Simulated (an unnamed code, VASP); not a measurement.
# BaCaF4 at 5 levels of theory: results, times and hardware

The system is a crystal of composition BaCaF4. A run at the HSE06 level (6 atoms, 4×4×4 k mesh) needed 48 s in the unnamed code, on one NVIDIA H100 GPU and 2 threads of an AMD EPYC 7R13 (Zen 3).

Cell: 6 atoms, space group R-3m, edges of 7.103 Å, angles of 33.9°, 16.55 Å³ per atom. Single points with forces, stress and bands on a path, computed with the unnamed code. Settings: no spin polarisation.
- PBE (plane waves to 420 eV with PAW; 8×8×8 mesh): 5.5 s on 2 threads of an AMD EPYC 7R13 (Zen 3); gap 6.56 eV, pressure 2.1 GPa, largest force 0.061 eV/Å
- r²SCAN (plane waves to 500 eV with PAW; 8×8×8 mesh): 11 s on 2 threads of an AMD EPYC 7R13 (Zen 3); gap 7.17 eV, pressure 0.0 GPa, largest force 0.000 eV/Å
- HSE06 (plane waves to 420 eV with PAW; 4×4×4 mesh; also fields on a grid): 48 s on one NVIDIA H100 GPU and 2 threads of an AMD EPYC 7R13 (Zen 3); gap 8.53 eV, pressure 0.7 GPa, largest force 0.058 eV/Å
- PBE0 (plane waves to 420 eV with PAW; 4×4×4 mesh; also fields on a grid): 46 s on one NVIDIA H100 GPU and 2 threads of an AMD EPYC 7R13 (Zen 3); gap 9.30 eV, pressure 0.6 GPa, largest force 0.055 eV/Å

No ratio to PBE is drawn for r²SCAN, HSE06 or PBE0, since the runs differ in hardware or settings.

Starting cell: 6 atoms, space group R-3m, edges of 7.161 Å, angles of 34°, 17.10 Å³ per atom. Relaxations of cell and atoms, computed with VASP 6.6.1. Settings: plane waves to 600 eV with PAW (Ba_sv, Ca_sv, F); a 6×6×6 k mesh; no spin polarisation.
- PBEsol: relaxed volume 16.44 Å³/atom, gap 6.38 eV
- r²SCAN: relaxed volume 16.73 Å³/atom, gap 7.03 eV

The cell relaxes to 16.73 Å³ per atom with r²SCAN, against 16.44 with PBEsol.

Each step of the r²SCAN (VASP) run was launched with `mpirun -np 1 vasp_std > vasp.out`.

Each time is the wall time of a single run on a host shared with other jobs, which makes it rough. Other jobs may have used the GPU too. The times of the unnamed code are those of a development build of December 2026. Gaps are read on the k mesh, which can miss the band edges. Results belong to these settings; their convergence is not shown here.
